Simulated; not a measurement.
The cost of calculations on C2H7O2Si

C2H7O2Si (SMILES CO[Si](C)O) has 12 atoms, and is taken here as neutral and with spin multiplicity 2. A run at the CCSD(T)/def2-TZVPP level (264 basis functions) took 11 s, on one NVIDIA H100 GPU and 2 threads of an AMD EPYC 7R13 (Zen 3). Every run below took under a minute.

Neighbour distances include: Si–O 1.65 Å, Si–C 1.87 Å, C–O 1.41 Å, O–H 0.96 Å. Single points, run with an electronic-structure code. Settings: unrestricted.

Method     Basis                       Energy (hartree)  Correlation energy (hartree)  Dipole (D)  Wall time  Hardware                                            Notes
PBE-D4     def2-TZVPP (264 functions)  −520.10533        –                             1.16        5.5 s      2 threads, AMD EPYC 7R13 (Zen 3)                    also forces
r²SCAN-D4  def2-TZVPP (264 functions)  −520.37670        –                             1.21        11 s       2 threads, AMD EPYC 7R13 (Zen 3)                    also forces
B3LYP-D4   def2-TZVPP (264 functions)  −520.56221        –                             1.30        11 s       2 threads, AMD EPYC 7R13 (Zen 3)                    also forces
PBE0-D4    def2-TZVPP (264 functions)  −520.14617        –                             –           8.5 s      2 threads, AMD EPYC 7R13 (Zen 3)
ωB97M-V    def2-TZVPP (264 functions)  −520.40496        –                             1.31        23 s       2 threads, AMD EPYC 7R13 (Zen 3)                    also forces
B2PLYP     def2-TZVPP (264 functions)  −520.22823        –                             –           13 s       2 threads, AMD EPYC 7R13 (Zen 3)                    9 frozen orbitals
MP2        def2-QZVPP (508 functions)  −519.65973        −0.99707                      –           2.9 s      1 × NVIDIA H100 + 2 threads, AMD EPYC 7R13 (Zen 3)  9 frozen orbitals
CCSD(T)    def2-TZVPP (264 functions)  −519.64215        −1.00062                      –           11 s       1 × NVIDIA H100 + 2 threads, AMD EPYC 7R13 (Zen 3)  9 frozen orbitals

No ratio to PBE-D4/def2-TZVPP is drawn for the higher levels, because of different hardware or settings or searches for a lower state.

Neighbour distances at the start include: Si–O 1.62 to 1.65 Å, Si–C 1.91 Å, C–O 1.39 Å, O–H 0.96 Å. Geometry optimisation, computed with an electronic-structure code. Settings: def2-TZVP (203 functions); unrestricted. PBE0-D4 took 25 s on one NVIDIA H100 GPU and 2 threads of an AMD EPYC 7R13 (Zen 3). Result: energy −520.14243 hartree, dipole 1.29 D.

The CCSD(T)/def2-TZVPP run was launched with:
    dft run in.yaml --threads 2 --pin off --events-out ev --progress --plain --max-ram 22528MiB --backend cuda --devices 0, --max-vram 18GiB

Times are wall-clock times, each measured once on a shared host, where other jobs can slow it. Other jobs may have used the GPU too. The times of the program are those of a development build of December 2026. Unless noted, its times include a search for a lower state from other starts. Results belong to these settings; their convergence is not shown here.
